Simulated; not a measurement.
# What r²SCAN and HSE06 cost for W32S64F

The system is a supercell of composition W32S64F with a charge of −1 per cell. A run at the HSE06 level (97 atoms, 1×1×1 shifted k mesh) needed 46 s, on one NVIDIA H100 GPU and 4 threads of an AMD EPYC 7R13 (Zen 3).

Cell: 97 atoms, edges of 12.508, 12.508 and 12.165 Å, angles of 90°, 90° and 120°, 16.99 Å³ per atom. Single points with forces, computed with an electronic-structure code. Settings: a 1×1×1 shifted k mesh; no spin polarisation. Each one ran with one NVIDIA H100 GPU and 4 threads of an AMD EPYC 7R13 (Zen 3).
- r²SCAN (plane waves to 500 eV with PAW (an earlier set)): 5.9 s; gap 1.58 eV, largest force 0.296 eV/Å
- HSE06 (plane waves to 420 eV with PAW (an earlier set)): 46 s; gap 2.03 eV, largest force 0.513 eV/Å

No ratio is drawn from the two times, since the runs differ in settings.

Times are wall-clock times, each measured once on a host shared with other jobs, which makes it rough. Other jobs may have used the GPU too. The times of the program are those of a development build of December 2026. Gaps lie between the cell's highest filled and lowest empty level on the k mesh. Results belong to these settings; their convergence is not shown here.
